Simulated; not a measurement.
# C2H8CuF2N2 at 3 levels of theory: results, times and hardware

C2H8CuF2N2 has 15 atoms, and is taken here with a charge of −1 and with spin multiplicity 1. A run at the PBE0-D4/def2-TZVPD level (348 basis functions) needed 18 s, on 4 threads of an Arm Neoverse V1. Every run below took under a minute.

Neighbour distances include: Cu–F 1.82 Å, Cu–N 2.08 Å, C–N 1.46 Å, C–C 1.53 Å. Single points, run with an electronic-structure code. Settings: def2-TZVPD (348 functions); no search from other starts. Hardware for each run: 4 threads of an Arm Neoverse V1.
- PBE-D4 (started from an earlier run): 14 s; energy −2030.32060 hartree
- PBE0-D4: 18 s; energy −2030.31501 hartree, HOMO–LUMO gap 1.08 eV
- r²SCAN0-D4 (started from an earlier run): 29 s; energy −2030.66205 hartree, HOMO–LUMO gap 1.43 eV

No ratio to PBE-D4 is drawn for PBE0-D4 or r²SCAN0-D4, because of different settings or a start from an earlier run. The highest filled level lies above zero in at least one run, where the extra charge is then held only by the finite basis.

The PBE0-D4 run was launched with `dft run in.yaml --threads 4 --pin off --events-out ev --progress --plain --max-ram 4787MiB`.

Each time is the wall time of a single run on a shared host, where other jobs can slow it. The program was a development build of December 2026, and later builds may differ in speed. Results belong to these settings; their convergence is not shown here.
